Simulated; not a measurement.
# The cost of calculations on C4H7B3

C4H7B3 (SMILES BC1=CBC=C1B) has 14 atoms, and is taken here as neutral and with spin multiplicity 1. A run at the CCSD(T)/def2-SVP level (133 basis functions) needed 22 s, on 2 threads of an Intel Xeon Platinum 8259CL (Cascade Lake). Every run below took under a minute.

Neighbour distances: C–C 1.37 to 1.54 Å, B–C 1.54 to 1.59 Å, C–H 1.09 Å, B–H 1.21 Å. Single points, run with an electronic-structure code. Each one ran with 2 threads of an Intel Xeon Platinum 8259CL (Cascade Lake).
- MP2 (def2-TZVPP, 315 functions; 7 frozen orbitals): 16 s; energy −230.49425 hartree, correlation energy −0.90479 hartree
- CCSD(T) (def2-SVP, 133 functions; 7 frozen orbitals): 22 s; energy −230.19113 hartree, correlation energy −0.84890 hartree

No cost ratio is given, since the runs differ in settings.

Another geometry was used too. Neighbour distances: C–C 1.36 to 1.53 Å, B–C 1.54 to 1.57 Å, C–H 1.08 Å, B–H 1.17 Å. Single point, run with an electronic-structure code. Settings: def2-SVP (133 functions); no search from other starts. r²SCAN-D4 took 2.8 s on 2 threads of an Intel Xeon Platinum 8259CL (Cascade Lake). Result: energy −230.74342 hartree, HOMO–LUMO gap 1.65 eV.

The CCSD(T)/def2-SVP run was launched with `dft run input.yaml --threads 2 --pin off --max-ram 5220MiB --events-out events.jsonl --progress --plain --runs-dir runs`.

Times are wall-clock times, each measured once on a host shared with other jobs, which makes it rough. The program was a development build of December 2026, and later builds may differ in speed. Unless noted, its times include a search for a lower state from other starts. The results hold for the settings shown, and need not be converged.
